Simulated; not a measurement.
# What PBE and PBE0 cost for Cd5S6

Cd5S6 has 11 atoms, and is taken here with a charge of +1 and with spin multiplicity 2. A run at the PBE0-D4/def2-SVP level (263 basis functions) finished in 22 s, on 4 threads of an Intel Xeon 6975P-C (Granite Rapids).

Neighbour distances: Cd–Cd 3.17 to 3.32 Å, Cd–S 2.36 to 2.41 Å, S–S 2.10 to 2.15 Å. Single points, run with an electronic-structure code. Settings: def2-SVP (263 functions); unrestricted; no search from other starts; core potential. Each run used 4 threads of an Intel Xeon 6975P-C (Granite Rapids).
- LDA (started from an earlier run): 4.2 s; energy −3217.41730 hartree
- PBE-D4 (started from an earlier run): 8.5 s; energy −3226.07139 hartree
- PBE0-D4: 22 s; energy −3226.18221 hartree

No ratio to PBE-D4 is drawn for PBE0-D4, since the runs differ in settings.

The PBE0-D4 run was launched with `dft run in.yaml --threads 4 --pin off --events-out ev --progress --plain --max-ram 6963MiB`.

Times are wall-clock times, each measured once on a shared host, where other jobs can slow it. The times of the program are those of a development build of December 2026. The results hold for the settings shown, and need not be converged.
